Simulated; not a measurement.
# What r²SCAN and PBE0 cost for CH3Si2

CH3Si2 (SMILES [Si-]#C[SiH3]) has 6 atoms, and is taken here with a charge of −1 and with spin multiplicity 3, which need not be its ground state. A run at the PBE0/def2-TZVPD level (150 basis functions) finished in 47 s, on 1 thread of an Intel Xeon 6975P-C (Granite Rapids).

Neighbour distances: Si–C 1.66 to 1.79 Å, Si–H 1.52 Å. Single point, run with an electronic-structure code. Settings: def2-TZVPD (150 functions); unrestricted. PBE0 took 47 s on 1 thread of an Intel Xeon 6975P-C (Granite Rapids). Result: energy −618.49820 hartree.

Another geometry was used too. Neighbour distances: Si–C 1.71 to 1.78 Å, Si–H 1.54 Å. Single point, run with an electronic-structure code. Settings: def2-SVPD (92 functions); unrestricted; no search from other starts. r²SCAN-D4 took 15 s on 1 thread of an Intel Xeon 6975P-C (Granite Rapids). Result: energy −618.47959 hartree.

The highest filled level lies above zero in at least one run, where the extra charge is then held only by the finite basis.

The PBE0/def2-TZVPD run was launched with `dft run input.yaml --threads 1 --pin off --max-ram 2610MiB --events-out events.jsonl --progress --plain --runs-dir runs`.

Times are wall-clock times, each measured once on a shared host, where other jobs can slow it. The program was a development build of December 2026, and later builds may differ in speed. Unless noted, its times include a search for a lower state from other starts. The results hold for the settings shown, and need not be converged.
